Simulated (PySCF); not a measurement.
# What WP04 and PBE0 cost for C4H7F2NO

C4H7F2NO (SMILES [H]N=C(C)COC(F)F) has 15 atoms, and is taken here as neutral and with spin multiplicity 1. An NMR calculation at the PBE0/pcSseg-1 level (171 basis functions) took 24 s in PySCF, on 1 thread of an Intel Xeon Platinum 8488C (Sapphire Rapids). Every run below took under a minute.

Neighbour distances include: C–F 1.34 to 1.36 Å, C–O 1.35 to 1.43 Å, C–N 1.26 Å, C–C 1.50 to 1.52 Å. NMR calculations, computed with PySCF 2.14.0 (with in-house routines). Settings: density fitting. Each run used 1 thread of an Intel Xeon Platinum 8488C (Sapphire Rapids).

| Method | Basis | Mean C shielding (ppm) | Mean H shielding (ppm) | HOMO–LUMO gap (eV) | Wall time | Notes |
| --- | --- | --- | --- | --- | --- | --- |
| PBE0 | pcSseg-1 (171 functions) | 83.0 | 27.07 | 7.32 | 24 s | also field gradients |
| WP04 | 6-31G* (126 functions) | 90.8 | 28.26 | 6.22 | 29 s |  |

No cost ratio is given, since the runs differ in settings.

Times are wall-clock times, each measured once on a host shared with other jobs, which makes it rough. Results belong to these settings; their convergence is not shown here.
